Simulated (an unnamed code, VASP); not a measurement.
# PBEsol and r²SCAN for K2BaH4

The system is a crystal of composition K2BaH4. A relaxation of cell and atoms at the r²SCAN+rVV10 level (7 atoms, 6×6×6 k mesh) finished in 2.3 min in the unnamed code, on 4 threads of an Arm Neoverse V1.

Starting cell: 7 atoms, space group I-42m, edges of 7.900 Å, angles of 136.5°, 136.5° and 63.2°, 32.91 Å³ per atom. Relaxation of cell and atoms, run with the unnamed code. Settings: plane waves to 500 eV with PAW; a 6×6×6 k mesh; no spin polarisation. r²SCAN+rVV10 took 2.3 min on 4 threads of an Arm Neoverse V1. Result: relaxed volume 32.49 Å³/atom, gap 3.31 eV.

The cell is the same as at the start above. Single point with forces and stress, computed with VASP 6.6.1. Settings: plane waves to 500 eV with PAW (Ba_sv, H, K_sv); a 6×6×6 k mesh; no spin polarisation; PBEsol. Result: gap 2.89 eV, pressure 0.0 GPa, largest force 0.033 eV/Å.

The r²SCAN+rVV10 run was launched with `dft run input.yaml --threads 4 --pin off --max-ram 4608MiB --backend cpu --events-out ev --progress --plain --runs-dir out`.

Each time is the wall time of a single run on a host shared with other jobs, which makes it rough. The unnamed code was a development build of December 2026, and later builds may differ in speed. Gaps are read on the k mesh, which can miss the band edges. The results hold for the settings shown, and need not be converged.
